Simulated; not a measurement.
The cost of calculations on CH7BeGaS

CH7BeGaS has 11 atoms, and is taken here as neutral and with spin multiplicity 1. A run at the r²SCAN-D4/def2-SVP level (108 basis functions) finished in 1.3 s, on 2 threads of an Intel Xeon 6975P-C (Granite Rapids).

Neighbour distances include: Ga–S 2.26 Å, Ga–C 2.01 Å, Be–Ga 2.57 Å, Be–S 2.12 Å. Single points, computed with an electronic-structure code. Each one ran with 2 threads of an Intel Xeon 6975P-C (Granite Rapids).

Method     Basis                     Energy (hartree)  Wall time  Notes
r²SCAN-D4  def2-SVP (108 functions)  −2379.62517       1.3 s      no search from other starts
HF         STO-3G (44 functions)     −2350.01155       0.20 s

No ratio is drawn from the two times, since the runs differ in settings.

The r²SCAN-D4/def2-SVP run was launched with:
    dft run input.yaml --threads 2 --pin off --max-ram 4350MiB --events-out events.jsonl --progress --plain --runs-dir runs

Times are wall-clock times, each measured once on a host shared with other jobs, which makes it rough. The times of the program are those of a development build of December 2026. Unless noted, its times include a search for a lower state from other starts. Results belong to these settings; their convergence is not shown here.
